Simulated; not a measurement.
# The cost of calculations on C5H12O

C5H12O has 18 atoms, and is taken here with a charge of +1 and with spin multiplicity 2. A run at the CCSD(T)/def2-TZVPP level (354 basis functions) needed 2.5 min, on one NVIDIA H100 GPU and 2 threads of an AMD EPYC 7R13 (Zen 3). Every run below took under five minutes.

Neighbour distances: C–O 1.42 Å, C–C 1.52 Å, O–H 0.96 Å, C–H 1.09 to 1.10 Å. Single points, run with an electronic-structure code. Settings: unrestricted. Each run used one NVIDIA H100 GPU and 2 threads of an AMD EPYC 7R13 (Zen 3).

| Method | Basis | Energy (hartree) | Correlation energy (hartree) | Wall time | Notes |
| --- | --- | --- | --- | --- | --- |
| PBE-D4 | def2-TZVPP (354 functions) | −272.38842 | – | 9.5 s |  |
| r²SCAN-D4 | def2-TZVPP (354 functions) | −272.57752 | – | 9.0 s |  |
| B3LYP-D4 | def2-TZVPP (354 functions) | −272.75865 | – | 5.5 s |  |
| PBE0-D4 | def2-TZVPP (354 functions) | −272.41302 | – | 8.0 s |  |
| ωB97M-V | def2-TZVPP (354 functions) | −272.57931 | – | 12 s |  |
| B2PLYP | def2-TZVPP (354 functions) | −272.47893 | – | 15 s | 6 frozen orbitals |
| MP2 | def2-QZVPP (702 functions) | −272.11101 | −1.13576 | 21 s | 6 frozen orbitals |
| CCSD(T) | def2-TZVPP (354 functions) | −272.15169 | −1.18933 | 2.5 min | 6 frozen orbitals |

No ratio to PBE-D4/def2-TZVPP is drawn for the higher levels, because of different settings or searches for a lower state.

The CCSD(T)/def2-TZVPP run was launched with `dft run in.yaml --threads 2 --pin off --events-out ev --progress --plain --max-ram 22528MiB --backend cuda --devices 0, --max-vram 18GiB`.

Each time is the wall time of a single run on a host shared with other jobs, which makes it rough. Other jobs may have used the GPU too. The program was a development build of December 2026, and later builds may differ in speed. Unless noted, its times include a search for a lower state from other starts. The results hold for the settings shown, and need not be converged.
